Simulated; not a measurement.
# Timings for CH7Si2Zn: HF and r²SCAN

CH7Si2Zn (SMILES C[SiH+][SiH2][ZnH]) has 11 atoms, and is taken here with a charge of +1 and with spin multiplicity 1. A run at the r²SCAN-D4/def2-SVP level (116 basis functions) needed 1.6 s, on 2 threads of an Intel Xeon 6975P-C (Granite Rapids). Every run below took under ten seconds.

Neighbour distances include: Zn–Si 2.45 Å, Si–Si 2.38 Å, Si–C 1.89 Å, Zn–H 1.52 Å. Single points, run with an electronic-structure code. Hardware for each run: 2 threads of an Intel Xeon 6975P-C (Granite Rapids).

| Method | Basis | Energy (hartree) | HOMO–LUMO gap (eV) | Wall time | Notes |
| --- | --- | --- | --- | --- | --- |
| r²SCAN-D4 | def2-SVP (116 functions) | −2399.82755 | 2.54 | 1.6 s | no search from other starts |
| HF | STO-3G (48 functions) | −2369.69095 | – | 2.0 s |  |

No cost ratio is given, since the runs differ in settings.

The r²SCAN-D4/def2-SVP run was launched with `dft run input.yaml --threads 2 --pin off --max-ram 4350MiB --events-out events.jsonl --progress --plain --runs-dir runs`.

Each time is the wall time of a single run on a shared host, where other jobs can slow it. The program was a development build of December 2026, and later builds may differ in speed. Unless noted, its times include a search for a lower state from other starts. The results hold for the settings shown, and need not be converged.
